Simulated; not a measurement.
# CH4BClFN at 12 levels of theory: results, times and hardware

CH4BClFN has 9 atoms, and is taken here as neutral and with spin multiplicity 1. A run at the CCSD(T)/def2-TZVPP level (222 basis functions) needed 99 s, on 4 threads of an Arm Neoverse V1.

Neighbour distances include: B–Cl 1.77 Å, B–F 1.33 Å, C–N 1.44 Å, B–N 1.39 Å. The geometry need not be a minimum. Single points, run with an electronic-structure code. Each one ran with 4 threads of an Arm Neoverse V1.

| Method | Basis | Energy (hartree) | Correlation energy (hartree) | HOMO–LUMO gap (eV) | Wall time | Notes |
| --- | --- | --- | --- | --- | --- | --- |
| LDA | def2-TZVPP (222 functions) | −677.19157 | – | – | 1.0 s |  |
| PBE-D4 | def2-TZVPP (222 functions) | −679.97253 | – | – | 1.6 s |  |
| B97M-V | def2-TZVPP (222 functions) | −680.26164 | – | – | 7.5 s |  |
| r²SCAN-D4 | def2-TZVPP (222 functions) | −680.27212 | – | – | 3.6 s |  |
| HF | STO-3G (33 functions) | −670.62244 | – | – | 0.10 s |  |
| B3LYP-D4 | def2-TZVPP (222 functions) | −680.44629 | – | – | 2.0 s |  |
| PBE0-D4 | def2-TZVPP (222 functions) | −680.02527 | – | 8.69 | 2.3 s |  |
| ωB97M-V | def2-TZVPP (222 functions) | −680.31508 | – | – | 7.0 s |  |
| B2PLYP | def2-TZVPP (222 functions) | −680.12740 | – | – | 4.1 s | 9 frozen orbitals |
| MP2 | def2-QZVPP (418 functions) | −679.54306 | −0.99280 | – | 15 s | 9 frozen orbitals |
| RPA@PBE | def2-TZVPP (222 functions) | −679.93323 | −1.45951 | – | 4.3 s | 9 frozen orbitals |
| CCSD(T) | def2-TZVPP (222 functions) | −679.51588 | −0.98834 | – | 99 s | 9 frozen orbitals |

At the same numerical settings on the same kind of machine, B2PLYP/def2-TZVPP took about 2.6 times as long as PBE-D4/def2-TZVPP, RPA@PBE/def2-TZVPP about 2.7 times and CCSD(T)/def2-TZVPP about 64 times. No ratio to PBE-D4/def2-TZVPP is drawn for MP2/def2-QZVPP, since the runs differ in settings.

The CCSD(T)/def2-TZVPP run was launched with `dft run in.yaml --threads 4 --pin off --events-out ev --progress --plain --max-ram 9574MiB`.

Times are wall-clock times, each measured once on a shared host, where other jobs can slow it. The program was a development build of December 2026, and later builds may differ in speed. Unless noted, its times include a search for a lower state from other starts. The results hold for the settings shown, and need not be converged.
